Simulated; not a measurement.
How long does full CI take for AsH?

AsH has 2 atoms, and is taken here with a charge of −1 and with spin multiplicity 4, which need not be its ground state. A run at the full CI/aug-cc-pVDZ level (45 basis functions) needed 41 s, on one NVIDIA H100 GPU and 2 threads of an AMD EPYC 7R13 (Zen 3). Every run below took under five minutes.

Neighbour distances: As–H 1.55 Å. Single points, computed with an electronic-structure code.

Method    Basis                       Energy (hartree)  Correlation energy (hartree)  Wall time  Hardware                                            Notes
LDA       aug-cc-pVTZ (82 functions)  −2233.13164       –                             2.3 s      1 thread, Arm Neoverse V1                           unrestricted
PBE       aug-cc-pVTZ (82 functions)  −2236.10411       –                             12 s       1 thread, Arm Neoverse V1                           unrestricted
r²SCAN    aug-cc-pVTZ (82 functions)  −2236.43046       –                             22 s       1 thread, Arm Neoverse V1                           unrestricted; also forces
HF        aug-cc-pVTZ (82 functions)  −2234.77528       –                             3.0 s      1 thread, Arm Neoverse V1                           unrestricted
B3LYP     aug-cc-pVTZ (82 functions)  −2236.48679       –                             6.5 s      1 thread, Arm Neoverse V1                           unrestricted
HSE06     aug-cc-pVTZ (82 functions)  −2236.17226       –                             15 s       1 thread, Arm Neoverse V1                           unrestricted
ωB97M-V   aug-cc-pVTZ (82 functions)  −2236.30517       –                             24 s       1 thread, Arm Neoverse V1                           unrestricted; also forces
B2PLYP    aug-cc-pVTZ (82 functions)  −2236.02526       –                             9.5 s      1 thread, Arm Neoverse V1                           14 frozen orbitals; unrestricted
RPA@PBE   aug-cc-pVTZ (82 functions)  −2234.98404       −0.22843                      30 s       1 thread, Arm Neoverse V1                           14 frozen orbitals; unrestricted
CCSD(T)   aug-cc-pVTZ (82 functions)  −2234.90587       −0.13059                      25 s       1 thread, Arm Neoverse V1                           14 frozen orbitals; unrestricted; also forces
CCSDT(Q)  aug-cc-pVTZ (82 functions)  −2234.90693       −0.13166                      81 s       1 thread, Arm Neoverse V1                           14 frozen orbitals; unrestricted
CCSDTQ    aug-cc-pVDZ (45 functions)  −2234.80769       −0.11147                      22 s       1 × NVIDIA H100 + 2 threads, AMD EPYC 7R13 (Zen 3)  14 frozen orbitals; unrestricted
full CI   aug-cc-pVDZ (45 functions)  −2234.80739       –                             41 s       1 × NVIDIA H100 + 2 threads, AMD EPYC 7R13 (Zen 3)  14 frozen orbitals; restricted open-shell

No ratio to PBE/aug-cc-pVTZ is drawn for the higher levels, because of different hardware or settings or searches for a lower state. The highest filled level lies above zero in at least one run, where the extra charge is then held only by the finite basis. CCSDT(Q)/aug-cc-pVTZ lies 1.06 millihartree below CCSD(T)/aug-cc-pVTZ.

Another geometry was used too. Neighbour distances: As–H 1.53 Å. Single points, computed with an electronic-structure code. Each one ran with 1 thread of an Intel Xeon at 2.5 GHz.

Method          Basis                       Energy (hartree)  Wall time  Notes
PBE             aug-cc-pVDZ (45 functions)  −2236.02920       4.2 s      unrestricted
SC-NEVPT2(7,7)  def2-SVP (37 functions)     −2234.42533       11 s       frozen core; restricted open-shell

No ratio is drawn from the two times, since the runs differ in settings. The highest filled level lies above zero in at least one run, where the extra charge is then held only by the finite basis.

The full CI/aug-cc-pVDZ run was launched with:
    dft run in.yaml --threads 2 --pin off --events-out ev --progress --plain --max-ram 24576MiB --backend cuda --devices 0, --max-vram 18GiB

Times are wall-clock times, each measured once on a host shared with other jobs, which makes it rough. Other jobs may have used the GPU too. The program was a development build of December 2026, and later builds may differ in speed. Unless noted, its times include a search for a lower state from other starts. The results hold for the settings shown, and need not be converged.
